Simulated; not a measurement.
# C2H9AlBN at 2 levels of theory: results, times and hardware

C2H9AlBN (SMILES B[CH2][Al]([CH3])[NH2]) has 14 atoms, and is taken here as neutral and with spin multiplicity 3, which need not be its ground state. A run at the PBE0/def2-SVPD level (176 basis functions) needed 12 s, on 2 threads of an Intel Xeon 6975P-C (Granite Rapids). Every run below took under a minute.

Neighbour distances include: Al–N 1.77 Å, Al–C 1.95 to 2.00 Å, B–C 1.51 Å, N–H 1.01 Å. Single point, computed with an electronic-structure code. Settings: def2-SVPD (176 functions); unrestricted. PBE0 took 12 s on 2 threads of an Intel Xeon 6975P-C (Granite Rapids). Result: energy −403.02994 hartree.

Another geometry was used too. Neighbour distances include: Al–N 1.78 Å, Al–C 1.99 to 2.03 Å, B–C 1.53 Å, N–H 1.01 Å. Single point, computed with an electronic-structure code. Settings: def2-SVP (119 functions); unrestricted; no search from other starts. r²SCAN-D4 took 2.8 s on 2 threads of an Intel Xeon 6975P-C (Granite Rapids). Result: energy −403.21751 hartree.

The PBE0/def2-SVPD run was launched with `dft run input.yaml --threads 2 --pin off --max-ram 5220MiB --events-out events.jsonl --progress --plain --runs-dir runs`.

Times are wall-clock times, each measured once on a shared host, where other jobs can slow it. The times of the program are those of a development build of December 2026. Unless noted, its times include a search for a lower state from other starts. The results hold for the settings shown, and need not be converged.
